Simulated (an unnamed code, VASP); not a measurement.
# GeSi7 at 2 levels of theory: results, times and hardware

The system is a periodic cell of composition GeSi7. A run at the HSE06 level (64 atoms, 1×1×1 k mesh) needed 8.1 min in VASP, on one NVIDIA H100 GPU and 4 MPI ranks on an AMD EPYC 7R13 (Zen 3).

Cell: 64 atoms, space group P1, edges of 10.919 Å, angles of 90°, 20.34 Å³ per atom. Single point with forces, stress and fields on a grid, computed with VASP 6.6.1. Settings: plane waves to 410 eV with PAW (Ge_d, Si); a 1×1×1 k mesh; no spin polarisation. HSE06 (PRECFOCK = Fast) took 8.1 min on one NVIDIA H100 GPU and 4 MPI ranks on an AMD EPYC 7R13 (Zen 3). Result: gap 1.20 eV, pressure 0.7 GPa, largest force 0.088 eV/Å.

The time of HSE06 includes a first step with PBE, which took 2.3 min.

Starting cell: 64 atoms, space group P1, edges of 10.924 Å, angles of 90°, 20.37 Å³ per atom. Relaxation of the atoms and part of the cell, computed with the unnamed code. Further output: populations. Settings: plane waves to 420 eV with PAW; a 1×1×1 shifted k mesh; no spin polarisation; symmetry off; PBEsol. Result: relaxed volume 20.34 Å³/atom, gap 1.00 eV.

Each step of the HSE06 run was launched with `mpirun -np 4 vasp_gam > vasp.out`.

Each time is the wall time of a single run on a shared host, where other jobs can slow it. Other jobs may have used the GPU too. The unnamed code was a development build of December 2026. Gaps are read on the k mesh, which can miss the band edges. The results hold for the settings shown, and need not be converged.
